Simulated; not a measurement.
# How long does r²SCAN take for TiCl2F?

The system is a crystal of composition TiCl2F. A run at the r²SCAN level (4 atoms, 14×14×14 k mesh) took 3.9 min, on 1 thread of an Intel Xeon 6975P-C (Granite Rapids).

Starting cell: 4 atoms, space group Immm, edges of 6.835 Å, angles of 150.9°, 146.5° and 45°, 21.38 Å³ per atom. Relaxation of cell and atoms, computed with an electronic-structure code. Further output: populations. Settings: plane waves to 420 eV with PAW; a 14×14×14 k mesh; spin-polarised. PBE took 13 min on 1 thread of an Intel Xeon 6975P-C (Granite Rapids). Result: relaxed volume 23.65 Å³/atom, no gap, net moment 1.00 μB.

Another cell: 4 atoms, space group Immm, edges of 7.466 Å, angles of 153.4°, 149.4° and 41°, 23.65 Å³ per atom. Single point with forces, stress and populations, computed with an electronic-structure code. Settings: plane waves to 500 eV with PAW; a 14×14×14 k mesh; spin-polarised. r²SCAN took 3.9 min on 1 thread of an Intel Xeon 6975P-C (Granite Rapids). Result: no gap, pressure −0.4 GPa, largest force 0.155 eV/Å, net moment 1.00 μB.

The r²SCAN run was launched with `dft run input.yaml --threads 1 --pin off --max-ram 2560MiB --backend cpu --events-out ev --progress --plain --runs-dir out`.

Times are wall-clock times, each measured once on a shared host, where other jobs can slow it. The times of the program are those of a development build of December 2026. With spin, its times can include a search for a lower state. Some runs may not have reached the lowest state. The results hold for the settings shown, and need not be converged.
